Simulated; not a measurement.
Zn7Sn4O16 at 3 levels of theory: results, times and hardware

The system is a supercell of composition Zn7Sn4O16 with a charge of −1 per cell. A run at the HSE06 level (27 atoms, 1×1×1 shifted k mesh) needed 41 s, on one NVIDIA H100 GPU and 2 threads of an AMD EPYC 7R13 (Zen 3), building on an earlier run. Every run below took under a minute.

Cell: 27 atoms, edges of 5.993, 6.243 and 8.672 Å, angles of 90°, 12.02 Å³ per atom. Single points with forces, run with an electronic-structure code. Settings: a 1×1×1 shifted k mesh; spin-polarised; total moment held. Each run used one NVIDIA H100 GPU and 2 threads of an AMD EPYC 7R13 (Zen 3).

Method  Basis                         Gap (eV)  Largest force (eV/Å)  Net moment (μB)  Wall time  Notes
LDA     PAW (an earlier set), 420 eV  0.15      0.371                 1.00             2.5 s
PBEsol  PAW (an earlier set), 550 eV  0.17      0.019                 1.00             2.3 s
HSE06   PAW (an earlier set), 420 eV  1.46      0.861                 1.00             41 s       started from an earlier run; also populations, field gradients and analysis of states

No ratio to LDA is drawn for HSE06, since the runs differ in settings. The gap is 1.31 eV wider with HSE06 than with LDA. At one k point in this cell, the results of HSE06 may be off.

Times are wall-clock times, each measured once on a host shared with other jobs, which makes it rough. Other jobs may have used the GPU too. The program was a development build of December 2026, and later builds may differ in speed. With spin, its times can include a search for a lower state. Gaps lie between the cell's highest filled and lowest empty level on the k mesh. The 1×1×1 mesh is coarse, and a denser one would cost more. The results hold for the settings shown, and need not be converged.
